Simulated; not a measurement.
P6 at 8 levels of theory: results, times and hardware

P6 has 6 atoms, and is taken here with a charge of +1 and with spin multiplicity 2. A run at the CCSD(T)/def2-SVP level (108 basis functions) needed 14 s, on 4 threads of an Arm Neoverse V1, building on an earlier run. Every run below took under a minute.

Neighbour distances: P–P 2.05 to 2.35 Å. Single points, computed with an electronic-structure code. Settings: unrestricted; no search from other starts; started from an earlier run. Each one ran with 4 threads of an Arm Neoverse V1.

Method      Basis                      Energy (hartree)  Correlation energy (hartree)  Wall time  Notes
PBE-D4      def2-TZVP (222 functions)  −2047.02458       –                             5.0 s      also forces
r²SCAN-D4   def2-TZVP (222 functions)  −2047.77660       –                             13 s
LC-ωPBE     def2-TZVP (222 functions)  −2047.22572       –                             18 s
PBE0-D4     def2-TZVP (222 functions)  −2047.16640       –                             14 s
r²SCAN0-D4  def2-TZVP (222 functions)  −2047.73500       –                             47 s
PBE-QIDH    def2-TZVP (222 functions)  −2046.61381       –                             22 s       30 frozen orbitals
MP2         def2-TZVP (222 functions)  −2045.00900       −0.77889                      9.5 s      30 frozen orbitals
CCSD(T)     def2-SVP (108 functions)   −2044.24428       −0.73981                      14 s       30 frozen orbitals

No ratio to PBE-D4/def2-TZVP is drawn for the higher levels, since the runs differ in settings. ⟨S²⟩ of the unrestricted determinant reaches 1.43, against 0.75 for a pure spin state. The T1 diagnostic reaches 0.064, so coupled cluster is less dependable here than usual.

The CCSD(T)/def2-SVP run was launched with:
    dft run in.yaml --threads 4 --pin off --events-out ev --progress --plain --max-ram 4787MiB

Each time is the wall time of a single run on a host shared with other jobs, which makes it rough. The times of the program are those of a development build of December 2026. The results hold for the settings shown, and need not be converged.
